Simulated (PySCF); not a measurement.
# The cost of calculations on CH5B2BrCl

CH5B2BrCl (SMILES BC[BH-](Cl)Br) has 10 atoms, and is taken here with a charge of −1 and with spin multiplicity 1. A run at the HSE06/def2-SV(P) level (102 basis functions) needed 6.7 s in PySCF, on 1 thread of an Arm Neoverse V2. Every run below took under ten seconds.

Neighbour distances include: B–Br 2.10 Å, B–Cl 1.90 Å, B–C 1.53 to 1.64 Å, C–H 1.10 Å. Single points, computed with PySCF 2.14.0 (with in-house routines). Settings: density fitting. Hardware for each run: 1 thread of an Arm Neoverse V2.

| Method | Basis | Energy (hartree) | HOMO–LUMO gap (eV) | Wall time | Notes |
| --- | --- | --- | --- | --- | --- |
| HSE06 | def2-SV(P) (102 functions) | −3124.20717 | 4.81 | 6.7 s |  |
| ωB97X-D3(BJ) | ma-def2-TZVP (228 functions) | −3125.42852 | 10.35 | 9.4 s | continuum solvent, methanol |

No ratio is drawn from the two times, since the runs differ in settings.

Each time is the wall time of a single run on a shared host, where other jobs can slow it. The results hold for the settings shown, and need not be converged.
